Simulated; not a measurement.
# C5H7AlO at 3 levels of theory: results, times and hardware

C5H7AlO (SMILES C[C+]1[CH+][C][CH-][AlH2-][O]1) has 14 atoms, and is taken here as neutral and with spin multiplicity 1. A run at the CCSD(T)/def2-SVP level (137 basis functions) took 19 s, on 4 threads of an Arm Neoverse V1. Every run below took under a minute.

Neighbour distances include: Al–O 1.83 Å, Al–C 2.38 Å, C–O 1.32 Å, C–C 1.24 to 1.50 Å. Single points, computed with an electronic-structure code. Hardware for each run: 4 threads of an Arm Neoverse V1.

| Method | Basis | Energy (hartree) | Correlation energy (hartree) | Wall time | Notes |
| --- | --- | --- | --- | --- | --- |
| MP2 | def2-TZVPP (326 functions) | −511.38947 | −1.11139 | 8.1 s | 11 frozen orbitals |
| CCSD(T) | def2-SVP (137 functions) | −510.88339 | −0.99538 | 19 s | 11 frozen orbitals |

No cost ratio is given, since the runs differ in settings.

Another geometry was used too. Neighbour distances include: Al–O 1.69 Å, Al–C 2.42 Å, C–O 1.33 Å, C–C 1.22 to 1.49 Å. Single point, computed with an electronic-structure code. Settings: def2-SVP (137 functions); no search from other starts. r²SCAN-D4 took 1.6 s on 4 threads of an Arm Neoverse V1. Result: energy −511.89799 hartree.

The CCSD(T)/def2-SVP run was launched with `dft run input.yaml --threads 4 --pin off --max-ram 7830MiB --events-out events.jsonl --progress --plain --runs-dir runs`.

Times are wall-clock times, each measured once on a shared host, where other jobs can slow it. The program was a development build of December 2026, and later builds may differ in speed. Unless noted, its times include a search for a lower state from other starts. Results belong to these settings; their convergence is not shown here.
